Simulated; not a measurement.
# AlGeSiNH8: results and run times by method

AlGeSiNH8 has 12 atoms, and is taken here as neutral and with spin multiplicity 1. A run at the CCSD(T)/def2-TZVPP level (275 basis functions) finished in 2.9 min, on 4 threads of an Arm Neoverse V2.

Neighbour distances include: Ge–Si 2.39 Å, Al–Ge 2.52 Å, Si–N 1.84 Å, Al–N 2.06 Å. Single points, run with an electronic-structure code. Each one ran with 4 threads of an Arm Neoverse V2.

| Method | Basis | Energy (hartree) | Correlation energy (hartree) | HOMO–LUMO gap (eV) | Dipole (D) | Wall time | Notes |
| --- | --- | --- | --- | --- | --- | --- | --- |
| LDA | def2-TZVPP (275 functions) | −2662.69029 | – | 3.77 | – | 1.4 s |  |
| revPBE-D4 | def2-TZVPP (275 functions) | −2668.30493 | – | 3.91 | – | 2.2 s |  |
| B97M-V | def2-TZVPP (275 functions) | −2668.05125 | – | 4.26 | – | 9.5 s |  |
| r²SCAN-D4 | def2-TZVPP (275 functions) | −2668.48040 | – | 4.40 | 3.58 | 5.5 s | also forces |
| HSE06-D4 | def2-TZVPP (275 functions) | −2667.99828 | – | 4.83 | – | 3.9 s |  |
| PBE0-D4 | def2-TZVPP (275 functions) | −2668.01477 | – | 5.58 | – | 3.4 s |  |
| r²SCAN0-D4 | def2-TZVPP (275 functions) | −2668.44815 | – | 5.91 | – | 6.0 s |  |
| PBE-QIDH | def2-TZVPP (275 functions) | −2667.49854 | – | – | – | 6.5 s | 20 frozen orbitals |
| MP2 | def2-QZVPP (526 functions) | −2666.45825 | −0.99044 | – | – | 26 s | 20 frozen orbitals |
| RPA@PBE | def2-TZVPP (275 functions) | −2666.54530 | −1.20844 | – | – | 5.0 s | 20 frozen orbitals |
| CCSD(T) | def2-TZVPP (275 functions) | −2666.18093 | −0.77367 | – | – | 2.9 min | 20 frozen orbitals |

With matching settings and hardware, PBE-QIDH/def2-TZVPP took about 4.7 times as long as LDA/def2-TZVPP, RPA@PBE/def2-TZVPP about 3.6 times and CCSD(T)/def2-TZVPP about 120 times. No ratio to LDA/def2-TZVPP is drawn for r²SCAN-D4/def2-TZVPP or MP2/def2-QZVPP, since the runs differ in settings.

The CCSD(T)/def2-TZVPP run was launched with `dft run in.yaml --threads 4 --pin off --events-out ev --progress --plain --max-ram 10444MiB`.

Times are wall-clock times, each measured once on a shared host, where other jobs can slow it. The times of the program are those of a development build of December 2026. Unless noted, its times include a search for a lower state from other starts. Results belong to these settings; their convergence is not shown here.
